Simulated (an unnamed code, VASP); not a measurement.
# The cost of calculations on In4PN3

The system is a crystal of composition In4PN3. A run at the HSE06 level (8 atoms, 4×4×4 k mesh) took 47 s in the unnamed code, on one NVIDIA H100 GPU and 2 threads of an AMD EPYC 7R13 (Zen 3).

Cell: 8 atoms, space group P-43m, edges of 5.226 Å, angles of 90°, 17.84 Å³ per atom. Single points with forces and stress, run with the unnamed code. Settings: no spin polarisation.
- PBE (plane waves to 420 eV with PAW; 6×6×6 mesh; also bands on a path): 12 s on 2 threads of an AMD EPYC 7R13 (Zen 3); no gap, pressure 3.1 GPa, largest force 0.047 eV/Å
- r²SCAN (plane waves to 500 eV with PAW; 4×4×4 mesh): 6.4 s on 2 threads of an Arm Neoverse V2; no gap, pressure 0.0 GPa, largest force 0.000 eV/Å
- HSE06 (plane waves to 420 eV with PAW; 4×4×4 mesh; also bands on a path): 47 s on one NVIDIA H100 GPU and 2 threads of an AMD EPYC 7R13 (Zen 3); no gap, pressure −0.8 GPa, largest force 0.017 eV/Å

No ratio to PBE is drawn for r²SCAN or HSE06, since the runs differ in hardware and settings.

Starting cell: 8 atoms, space group P-43m, edges of 5.278 Å, angles of 90°, 18.38 Å³ per atom. Relaxation of cell and atoms, run with VASP 6.6.1. Settings: plane waves to 660 eV with PAW (In_d, N, P); a 4×4×4 k mesh; no spin polarisation. r²SCAN result: relaxed volume 17.89 Å³/atom, no gap.

Each step of the r²SCAN (VASP) run was launched with `mpirun -np 1 vasp_std > vasp.out`.

Each time is the wall time of a single run on a host shared with other jobs, which makes it rough. Other jobs may have used the GPU too. The unnamed code was a development build of December 2026, and later builds may differ in speed. The results hold for the settings shown, and need not be converged.
